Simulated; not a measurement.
# YbFeS2 at 2 levels of theory: results, times and hardware

The system is a crystal of composition YbFeS2. A run at the r²SCAN level (4 atoms, 10×10×8 k mesh) took 3.7 min, on 1 thread of an Intel Xeon 6975P-C (Granite Rapids). Every run below took under five minutes.

Starting cell: 4 atoms, space group P4/mmm, edges of 4.544, 4.544 and 3.617 Å, angles of 90°, 18.67 Å³ per atom. Relaxation of cell and atoms, run with an electronic-structure code. Further output: populations and fields on a grid. Settings: plane waves to 420 eV with PAW; an 8×8×10 k mesh; spin-polarised. PBE took 2.0 min on 1 thread of an Intel Xeon 6975P-C (Granite Rapids). Result: relaxed volume 18.87 Å³/atom, no gap, net moment 3.22 μB.

Another cell: 4 atoms, space group P4/mmm, edges of 3.779, 3.779 and 5.327 Å, angles of 90°, 19.02 Å³ per atom. Single point with forces, stress and populations, run with an electronic-structure code. Settings: plane waves to 500 eV with PAW; a 10×10×8 k mesh; spin-polarised. r²SCAN took 3.7 min on 1 thread of an Intel Xeon 6975P-C (Granite Rapids). Result: no gap, pressure −0.1 GPa, net moment 4.00 μB.

The r²SCAN run was launched with `dft run input.yaml --threads 1 --pin off --max-ram 2560MiB --backend cpu --events-out ev --progress --plain --runs-dir out`.

Times are wall-clock times, each measured once on a host shared with other jobs, which makes it rough. The program was a development build of December 2026, and later builds may differ in speed. With spin, its times can include a search for a lower state. Some runs may not have reached the lowest state. Results belong to these settings; their convergence is not shown here.
